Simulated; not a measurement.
# What PBE and HSE06 cost for Zr31SnO64

The system is a supercell of composition Zr31SnO64 with a charge of −1 per cell. A run at the HSE06 level (96 atoms, 1×1×1 k mesh) took 8.2 min, on 8 threads of an Arm Neoverse V2, building on an earlier run.

Cell: 96 atoms, edges of 10.379, 10.483 and 10.758 Å, angles of 90°, 99.7° and 90°, 12.02 Å³ per atom. Single points with forces, run with an electronic-structure code. Settings: spin-polarised; total moment held. Each run used 8 threads of an Arm Neoverse V2.
- PBE (plane waves to 420 eV with PAW (an earlier set); 2×2×2 shifted mesh; started from an earlier run; also populations, field gradients and analysis of states): 3.8 min; gap 0.29 eV, largest force 0.037 eV/Å, net moment 1.00 μB
- r²SCAN (plane waves to 500 eV with PAW (an earlier set); 1×1×1 mesh): 44 s; gap 0.55 eV, largest force 0.284 eV/Å, net moment 1.00 μB
- HSE06 (plane waves to 420 eV with PAW (an earlier set); 1×1×1 mesh; started from an earlier run; also populations, field gradients and analysis of states): 8.2 min; gap 1.17 eV, largest force 0.416 eV/Å, net moment 1.00 μB

No ratio to PBE is drawn for r²SCAN or HSE06, since the runs differ in settings.

The HSE06 run was launched with `dft run input.yaml --threads 8 --pin off --max-ram 19783MiB --backend cpu --events-out ev --progress --plain --runs-dir out`.

Each time is the wall time of a single run on a host shared with other jobs, which makes it rough. The times of the program are those of a development build of December 2026. With spin, its times can include a search for a lower state. Gaps lie between the cell's highest filled and lowest empty level on the k mesh. The results hold for the settings shown, and need not be converged.
